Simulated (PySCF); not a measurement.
# C5H7ClO2 at 2 levels of theory: results, times and hardware

C5H7ClO2 (SMILES CC=C(OC)C(=O)Cl) has 15 atoms, and is taken here as neutral and with spin multiplicity 1. An NMR calculation at the PBE0/pcSseg-1 level (178 basis functions) needed 30 s in PySCF, on 1 thread of an Arm Neoverse V1. Every run below took under a minute.

Neighbour distances: C–Cl 1.76 Å, C–O 1.19 to 1.41 Å, C–C 1.35 to 1.49 Å, C–H 1.08 to 1.09 Å. NMR calculations, computed with PySCF 2.14.0 (with in-house routines). Settings: density fitting. Hardware for each run: 1 thread of an Arm Neoverse V1.

| Method | Basis | Mean C shielding (ppm) | Mean H shielding (ppm) | HOMO–LUMO gap (eV) | Wall time | Notes |
| --- | --- | --- | --- | --- | --- | --- |
| BP86 | 6-31G* (130 functions) | 96.9 | 29.13 | 3.24 | 25 s |  |
| PBE0 | pcSseg-1 (178 functions) | 82.1 | 28.37 | 5.29 | 30 s | also field gradients and fields on a grid |

No cost ratio is given, since the runs differ in settings.

Times are wall-clock times, each measured once on a shared host, where other jobs can slow it. Results belong to these settings; their convergence is not shown here.
